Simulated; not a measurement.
# Timings for C2H5BrSi: HF and r²SCAN

C2H5BrSi (SMILES C#C.[SiH3]Br) has 9 atoms, and is taken here as neutral and with spin multiplicity 1. A run at the r²SCAN-D4/def2-SVP level (103 basis functions) needed 1.9 s, on 2 threads of an Arm Neoverse V1. Every run below took under ten seconds.

Neighbour distances: Si–Br 2.21 Å, C–C 1.19 Å, Si–H 1.45 Å, C–H 1.05 Å. No bond of normal length joins C2H2 and SiH3Br, which come within 3.07 Å. Single points, run with an electronic-structure code. Hardware for each run: 2 threads of an Arm Neoverse V1.
- r²SCAN-D4 (def2-SVP, 103 functions; no search from other starts): 1.9 s; energy −2942.25632 hartree
- HF (STO-3G, 42 functions): 0.18 s; energy −2907.90755 hartree

No ratio is drawn from the two times, since the runs differ in settings.

The r²SCAN-D4/def2-SVP run was launched with `dft run input.yaml --threads 2 --pin off --max-ram 4350MiB --events-out events.jsonl --progress --plain --runs-dir runs`.

Each time is the wall time of a single run on a host shared with other jobs, which makes it rough. The times of the program are those of a development build of December 2026. Unless noted, its times include a search for a lower state from other starts. The results hold for the settings shown, and need not be converged.
